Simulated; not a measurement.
# Timings for Ge2NH4Cl: HF and r²SCAN

Ge2NH4Cl (SMILES [NH2][GeH]=[GeH][Cl]) has 8 atoms, and is taken here as neutral and with spin multiplicity 1. A run at the r²SCAN-D4/def2-SVP level (116 basis functions) took 2.8 s, on 2 threads of an Arm Neoverse V2. Every run below took under ten seconds.

Neighbour distances include: Ge–Ge 2.74 Å, Ge–Cl 2.16 Å, Ge–N 1.79 Å, Ge–H 1.63 to 1.70 Å. Single points, run with an electronic-structure code. Each run used 2 threads of an Arm Neoverse V2.

| Method | Basis | Energy (hartree) | HOMO–LUMO gap (eV) | Wall time | Notes |
| --- | --- | --- | --- | --- | --- |
| r²SCAN-D4 | def2-SVP (116 functions) | −4670.60931 | 2.82 | 2.8 s | no search from other starts |
| HF | STO-3G (54 functions) | −4614.14395 | – | 0.36 s |  |

No cost ratio is given, since the runs differ in settings.

The r²SCAN-D4/def2-SVP run was launched with `dft run input.yaml --threads 2 --pin off --max-ram 4350MiB --events-out events.jsonl --progress --plain --runs-dir runs`.

Times are wall-clock times, each measured once on a shared host, where other jobs can slow it. The times of the program are those of a development build of December 2026. Unless noted, its times include a search for a lower state from other starts. The results hold for the settings shown, and need not be converged.
